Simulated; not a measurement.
# How long does r²SCAN take for GeSi2H2F?

GeSi2H2F (SMILES [F][Ge]#[Si][SiH2-]) has 6 atoms, and is taken here with a charge of −1 and with spin multiplicity 1. A run at the r²SCAN-D4/def2-SVPD level (125 basis functions) needed 2.1 s, on 2 threads of an Intel Xeon Platinum 8259CL (Cascade Lake).

Neighbour distances: Ge–Si 2.35 Å, Ge–F 2.01 Å, Si–Si 2.17 Å, Si–H 1.50 to 1.51 Å. Single points, computed with an electronic-structure code. Each run used 2 threads of an Intel Xeon Platinum 8259CL (Cascade Lake).

| Method | Basis | Energy (hartree) | HOMO–LUMO gap (eV) | Wall time | Notes |
| --- | --- | --- | --- | --- | --- |
| r²SCAN-D4 | def2-SVPD (125 functions) | −2756.45695 | 1.13 | 2.1 s | no search from other starts |
| HF | STO-3G (43 functions) | −2721.82752 | – | 0.52 s |  |

No ratio is drawn from the two times, since the runs differ in settings.

The r²SCAN-D4/def2-SVPD run was launched with `dft run input.yaml --threads 2 --pin off --max-ram 4350MiB --events-out events.jsonl --progress --plain --runs-dir runs`.

Times are wall-clock times, each measured once on a host shared with other jobs, which makes it rough. The program was a development build of December 2026, and later builds may differ in speed. Unless noted, its times include a search for a lower state from other starts. The results hold for the settings shown, and need not be converged.
